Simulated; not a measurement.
# The cost of calculations on BHOIF

BHOIF has 5 atoms, and is taken here as neutral and with spin multiplicity 1. A run at the CCSD(T)/def2-TZVPP level (157 basis functions) took 61 s, on 2 threads of an Arm Neoverse V1.

Neighbour distances: B–I 2.03 Å, B–O 1.20 Å, F–H 0.93 Å. No bond of normal length joins BOI and HF, which come within 1.72 Å. Single points, run with an electronic-structure code. Settings: def2-TZVPP (157 functions); core potential. Each one ran with 2 threads of an Arm Neoverse V1.

| Method | Energy (hartree) | Correlation energy (hartree) | HOMO–LUMO gap (eV) | Wall time | Notes |
| --- | --- | --- | --- | --- | --- |
| PBE-D4 | −498.17276 | – | – | 1.5 s |  |
| r²SCAN-D4 | −498.41316 | – | – | 3.1 s |  |
| B3LYP-D4 | −498.49930 | – | – | 2.1 s |  |
| PBE0-D4 | −498.19577 | – | 7.94 | 2.0 s |  |
| ωB97M-V | −498.32075 | – | – | 7.0 s |  |
| CCSD(T) | −497.48508 | −1.09200 | – | 61 s | 7 frozen orbitals |

With matching settings and hardware, r²SCAN-D4 took about 2.1 times as long as PBE-D4, ωB97M-V about 4.8 times and CCSD(T) about 41 times.

The CCSD(T) run was launched with `dft run in.yaml --threads 2 --pin off --events-out ev --progress --plain --max-ram 4352MiB`.

Times are wall-clock times, each measured once on a shared host, where other jobs can slow it. The program was a development build of December 2026, and later builds may differ in speed. Unless noted, its times include a search for a lower state from other starts. The results hold for the settings shown, and need not be converged.
